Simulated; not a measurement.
C2H3BrO2: results and run times by method

C2H3BrO2 has 8 atoms, and is taken here with a charge of −1 and with spin multiplicity 2. A run at the ωB97X/cc-pVTZ level (205 basis functions) took 19 s, on 4 threads of an Arm Neoverse V1. Every run below took under a minute.

Neighbour distances: C–Br 1.99 Å, C–O 1.39 to 1.42 Å, C–H 1.09 to 1.10 Å. Single point, computed with an electronic-structure code. Settings: cc-pVTZ (205 functions); unrestricted. ωB97X took 19 s on 4 threads of an Arm Neoverse V1. Result: energy −2802.60158 hartree.

Another geometry was used too. Neighbour distances: C–Br 1.94 Å, C–O 1.37 to 1.46 Å, C–C 1.90 Å, C–H 1.14 to 1.17 Å. The geometry need not be a minimum. Single point with forces, run with an electronic-structure code. Settings: def2-SVPD (151 functions); unrestricted. r²SCANh took 19 s on 4 threads of an Arm Neoverse V1. Result: energy −2801.90951 hartree.

The ωB97X/cc-pVTZ run was launched with:
    dft run in.yaml --threads 4 --pin off --events-out ev --progress --plain --max-ram 10444MiB

Each time is the wall time of a single run on a shared host, where other jobs can slow it. The program was a development build of December 2026, and later builds may differ in speed. Unless noted, its times include a search for a lower state from other starts. Results belong to these settings; their convergence is not shown here.
